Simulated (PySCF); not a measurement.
What B97-D and PBE0 cost for C5H4O2

C5H4O2 (SMILES C=C1C=C1OC=O) has 11 atoms, and is taken here as neutral and with spin multiplicity 1. An NMR calculation at the PBE0/3-21G level (71 basis functions) needed 4.9 s in PySCF, on 1 thread of an Intel Xeon Platinum 8488C (Sapphire Rapids).

Neighbour distances: C–O 1.19 to 1.35 Å, C–C 1.31 to 1.46 Å, C–H 1.06 to 1.10 Å. NMR calculations, run with PySCF 2.14.0 (with in-house routines). Settings: density fitting. Each one ran with 1 thread of an Intel Xeon Platinum 8488C (Sapphire Rapids).

Method  Basis                     Mean C shielding (ppm)  Mean H shielding (ppm)  HOMO–LUMO gap (eV)  Wall time  Notes
B97-D   pcSseg-1 (139 functions)  63.9                    26.14                   3.06                11 s       continuum solvent, chloroform
BP86    6-31G* (106 functions)    83.0                    26.96                   2.83                11 s
PBE0    3-21G (71 functions)      101.9                   27.21                   5.13                4.9 s

No ratio to B97-D/pcSseg-1 is drawn for PBE0/3-21G, since the runs differ in settings.

Times are wall-clock times, each measured once on a shared host, where other jobs can slow it. The results hold for the settings shown, and need not be converged.
